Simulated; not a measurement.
# How long does CCSD(T) take for C4H2B?

C4H2B (SMILES [C-]#CC1=CB1) has 7 atoms, and is taken here with a charge of −1 and with spin multiplicity 1. A run at the CCSD(T)/def2-SVPD level (116 basis functions) needed 9.6 s, on 2 threads of an Arm Neoverse V1.

Neighbour distances: C–C 1.26 to 1.39 Å, B–C 1.45 to 1.50 Å, C–H 1.09 Å, B–H 1.20 Å. Single points, computed with an electronic-structure code. Each one ran with 2 threads of an Arm Neoverse V1.

| Method | Basis | Energy (hartree) | Correlation energy (hartree) | Wall time | Notes |
| --- | --- | --- | --- | --- | --- |
| MP2 | def2-TZVPPD (219 functions) | −177.94315 | −0.69992 | 4.5 s | 5 frozen orbitals |
| CCSD(T) | def2-SVPD (116 functions) | −177.70976 | −0.65948 | 9.6 s | 5 frozen orbitals |

No ratio is drawn from the two times, since the runs differ in settings.

Another geometry was used too. Neighbour distances: C–C 1.25 to 1.40 Å, B–C 1.46 to 1.51 Å, C–H 1.08 Å, B–H 1.17 Å. Single point, computed with an electronic-structure code. Settings: def2-SVPD (116 functions); no search from other starts. r²SCAN-D4 took 1.8 s on 2 threads of an Arm Neoverse V1. Result: energy −178.11483 hartree.

The CCSD(T)/def2-SVPD run was launched with `dft run input.yaml --threads 2 --pin off --max-ram 4350MiB --events-out events.jsonl --progress --plain --runs-dir runs`.

Each time is the wall time of a single run on a shared host, where other jobs can slow it. The program was a development build of December 2026, and later builds may differ in speed. Unless noted, its times include a search for a lower state from other starts. Results belong to these settings; their convergence is not shown here.
